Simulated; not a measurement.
# C6W: results and run times by method

C6W has 7 atoms, and is taken here as neutral and with spin multiplicity 3, which need not be its ground state. A run at the B3LYP-D4/def2-TZVP level (226 basis functions) took 9.5 s, on 4 threads of an Arm Neoverse V2, building on an earlier run. Every run below took under a minute.

Neighbour distances: W–C 1.86 to 2.79 Å, C–C 1.29 to 1.35 Å. Single points, run with an electronic-structure code. Settings: def2-TZVP (226 functions); unrestricted; no search from other starts; core potential; started from an earlier run. Each one ran with 4 threads of an Arm Neoverse V2.

| Method | Energy (hartree) | Wall time |
| --- | --- | --- |
| PBE-D4 | −295.24214 | 4.3 s |
| r²SCAN-D4 | −295.36820 | 23 s |
| HF | −293.30923 | 9.5 s |
| B3LYP-D4 | −295.48639 | 9.5 s |
| PBE0-D4 | −295.16154 | 16 s |

No ratio to PBE-D4 is drawn for r²SCAN-D4, B3LYP-D4 or PBE0-D4, because of a start from an earlier run. ⟨S²⟩ of the unrestricted determinant reaches 4.59, against 2.00 for a pure spin state.

The B3LYP-D4 run was launched with `dft run in.yaml --threads 4 --pin off --events-out ev --progress --plain --max-ram 4787MiB`.

Times are wall-clock times, each measured once on a host shared with other jobs, which makes it rough. The program was a development build of December 2026, and later builds may differ in speed. The results hold for the settings shown, and need not be converged.
